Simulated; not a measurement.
# What PBE and PBE0 cost for TiClF3

TiClF3 has 5 atoms, and is taken here as neutral and with spin multiplicity 3, which need not be its ground state. A run at the PBE0-D4/def2-TZVP level (175 basis functions) finished in 18 s, on 4 threads of an Arm Neoverse V2.

Neighbour distances: Ti–Cl 2.19 Å, Ti–F 1.74 Å. Single points, run with an electronic-structure code. Settings: def2-TZVP (175 functions); unrestricted; no search from other starts. Each one ran with 4 threads of an Arm Neoverse V2.
- PBE-D4 (started from an earlier run): 8.5 s; energy −1608.77812 hartree
- r²SCAN-D4 (started from an earlier run): 20 s; energy −1609.27890 hartree
- PBE0-D4: 18 s; energy −1608.81148 hartree

No ratio to PBE-D4 is drawn for r²SCAN-D4 or PBE0-D4, because of different settings or a start from an earlier run.

The PBE0-D4 run was launched with `dft run in.yaml --threads 4 --pin off --events-out ev --progress --plain --max-ram 3916MiB`.

Each time is the wall time of a single run on a host shared with other jobs, which makes it rough. The program was a development build of December 2026, and later builds may differ in speed. Results belong to these settings; their convergence is not shown here.
